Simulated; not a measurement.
# What PBE and HSE06 cost for GaSi53O108

The system is a supercell of composition GaSi53O108. A run at the HSE06 level (162 atoms, 1×1×1 shifted k mesh) finished in 2.9 min, on one NVIDIA GB200 GPU and 8 threads of an Arm Neoverse V2.

Cell: 162 atoms, edges of 14.852, 14.852 and 10.886 Å, angles of 90°, 90° and 120°, 12.84 Å³ per atom. Single points with forces, populations and analysis of states, run with an electronic-structure code. Settings: a 1×1×1 shifted k mesh; spin-polarised; symmetry off.

| Method | Basis | Gap (eV) | Largest force (eV/Å) | Net moment (μB) | Wall time | Hardware |
| --- | --- | --- | --- | --- | --- | --- |
| PBE | PAW, 420 eV | 0.08 | 0.206 | 1.00 | 22 s | 1 × NVIDIA H100 + 4 threads, AMD EPYC 7R13 (Zen 3) |
| r²SCAN | PAW, 500 eV | 0.12 | 0.220 | 1.00 | 42 s | 1 × NVIDIA H100 + 4 threads, AMD EPYC 7R13 (Zen 3) |
| HSE06 | PAW, 420 eV | 0.51 | 0.721 | 1.00 | 2.9 min | 1 × NVIDIA GB200 + 8 threads, Arm Neoverse V2 |

No ratio to PBE is drawn for r²SCAN or HSE06, since the runs differ in hardware or settings. The gap is 0.43 eV wider with HSE06 than with PBE.

The HSE06 run was launched with `dft run in.yaml --threads 8 --pin off --max-ram 118750MiB --runs-dir r --events-out ev --progress --plain --backend cuda --devices 0, --max-vram 170GiB`.

Each time is the wall time of a single run on a host shared with other jobs, which makes it rough. Other jobs may have used the GPU too. The times of the program are those of a development build of December 2026. With spin, its times can include a search for a lower state. Gaps lie between the cell's highest filled and lowest empty level on the k mesh. Results belong to these settings; their convergence is not shown here.
